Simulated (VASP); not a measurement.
# How long does r²SCAN take for Sr2NbBiO6?

The system is a periodic cell of composition Sr2NbBiO6. A run at the r²SCAN level (40 atoms, 3×3×3 k mesh) needed 7.6 min in VASP, on one NVIDIA H100 GPU and 1 MPI rank on an AMD EPYC 7R13 (Zen 3).

Cell: 40 atoms, space group Pn-3, edges of 8.517 Å, angles of 90°, 15.45 Å³ per atom. Single points with forces, stress and field gradients, run with VASP 6.6.1. Settings: plane waves to 520 eV with PAW (Bi_d, Nb_sv, O, Sr_sv); a 3×3×3 k mesh; no spin polarisation.

| Method | Gap (eV) | Pressure (GPa) | Largest force (eV/Å) | Wall time | Hardware |
| --- | --- | --- | --- | --- | --- |
| PBE | 2.47 | −2.1 | 0.456 | 10 min | 4 MPI ranks, virtual AMD Turin |
| r²SCAN | 2.76 | −5.1 | 0.548 | 7.6 min | 1 × NVIDIA H100 + 1 MPI rank, AMD EPYC 7R13 (Zen 3) |

No ratio is drawn from the two times, since the runs differ in hardware and settings. From PBE to r²SCAN the gap goes from 2.47 to 2.76 eV. The time of r²SCAN includes a first step with PBE, which took 2.9 min. A busy host probably lengthened the run of PBE.

Each step of the r²SCAN run was launched with `mpirun -np 1 vasp_std > vasp.out`.

Each time is the wall time of a single run on a host shared with other jobs, which makes it rough. Other jobs may have used the GPU too. Gaps are read on the k mesh, which can miss the band edges. The results hold for the settings shown, and need not be converged.
